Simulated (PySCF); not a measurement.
# C6H11 at 2 levels of theory: results, times and hardware

C6H11 (SMILES C[C+](C)C1CC1) has 17 atoms, and is taken here with a charge of +1 and with spin multiplicity 1. An NMR calculation at the PBE0/pcSseg-1 level (157 basis functions) needed 21 s in PySCF, on 1 thread of an Intel Xeon Platinum 8375C (Ice Lake). Every run below took under a minute.

Neighbour distances: C–C 1.41 to 1.56 Å, C–H 1.08 to 1.10 Å. NMR calculation, computed with PySCF 2.14.0 (with in-house routines). Settings: pcSseg-1 (157 functions); density fitting. PBE0 took 21 s on 1 thread of an Intel Xeon Platinum 8375C (Ice Lake). Result: mean C shielding 93.9 ppm, mean H shielding 28.20 ppm, HOMO–LUMO gap 6.41 eV.

Another geometry was used too. Neighbour distances: C–C 1.40 to 1.57 Å, C–H 1.09 to 1.11 Å. Single point, computed with PySCF 2.14.0 (with in-house routines). Settings: ma-def2-SVP (163 functions); density fitting. ωB97X-D3(BJ) took 8.1 s on 1 thread of an Arm Neoverse V2. Result: energy −234.92680 hartree, HOMO–LUMO gap 10.82 eV.

Times are wall-clock times, each measured once on a shared host, where other jobs can slow it. Results belong to these settings; their convergence is not shown here.
